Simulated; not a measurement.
CH5AlF3N: results and run times by method

CH5AlF3N (SMILES C[NH2+][Al-]([F])([F])[F]) has 11 atoms, and is taken here as neutral and with spin multiplicity 1. A run at the CCSD(T)/def2-TZVPP level (267 basis functions) finished in 5.7 min, on 4 threads of an Arm Neoverse V1. Every run below took under ten minutes.

Neighbour distances include: Al–F 1.66 Å, Al–N 1.98 Å, C–N 1.48 Å, N–H 1.02 Å. Single points, run with an electronic-structure code. Each one ran with 4 threads of an Arm Neoverse V1.

Method     Basis                       Energy (hartree)  Correlation energy (hartree)  HOMO–LUMO gap (eV)  Dipole (D)  Wall time  Notes
LDA        def2-TZVPP (267 functions)  −634.50530        –                             7.27                –           1.4 s
revPBE-D4  def2-TZVPP (267 functions)  −638.11963        –                             7.13                –           2.5 s
B97M-V     def2-TZVPP (267 functions)  −638.12202        –                             7.97                –           10 s
r²SCAN-D4  def2-TZVPP (267 functions)  −638.09980        –                             8.35                6.36        5.5 s      also forces
HF         def2-TZVP (222 functions)   −635.94036        –                             –                   6.59        12 s       also forces
HSE06-D4   def2-TZVPP (267 functions)  −637.76458        –                             9.27                –           3.8 s
LC-ωPBE    def2-TZVPP (267 functions)  −638.00357        –                             15.01               –           2.9 s
PBE0-D4    def2-TZVPP (267 functions)  −637.78867        –                             10.05               –           3.5 s
PBE-QIDH   def2-TZVPP (267 functions)  −637.65896        –                             –                   –           7.0 s      10 frozen orbitals
MP2        def2-QZVPP (505 functions)  −637.30986        −1.33891                      –                   –           27 s       10 frozen orbitals
RPA@PBE    def2-TZVPP (267 functions)  −637.76752        −1.89308                      –                   –           7.0 s      10 frozen orbitals
CCSD(T)    def2-TZVPP (267 functions)  −637.23453        −1.29121                      –                   –           5.7 min    10 frozen orbitals

On like hardware and at like settings, PBE-QIDH/def2-TZVPP took about 5.0 times as long as LDA/def2-TZVPP, RPA@PBE/def2-TZVPP about 5.0 times and CCSD(T)/def2-TZVPP about 250 times. No ratio to LDA/def2-TZVPP is drawn for r²SCAN-D4/def2-TZVPP or MP2/def2-QZVPP, since the runs differ in settings.

The CCSD(T)/def2-TZVPP run was launched with:
    dft run in.yaml --threads 4 --pin off --events-out ev --progress --plain --max-ram 10444MiB

Each time is the wall time of a single run on a host shared with other jobs, which makes it rough. The program was a development build of December 2026, and later builds may differ in speed. Unless noted, its times include a search for a lower state from other starts. Results belong to these settings; their convergence is not shown here.
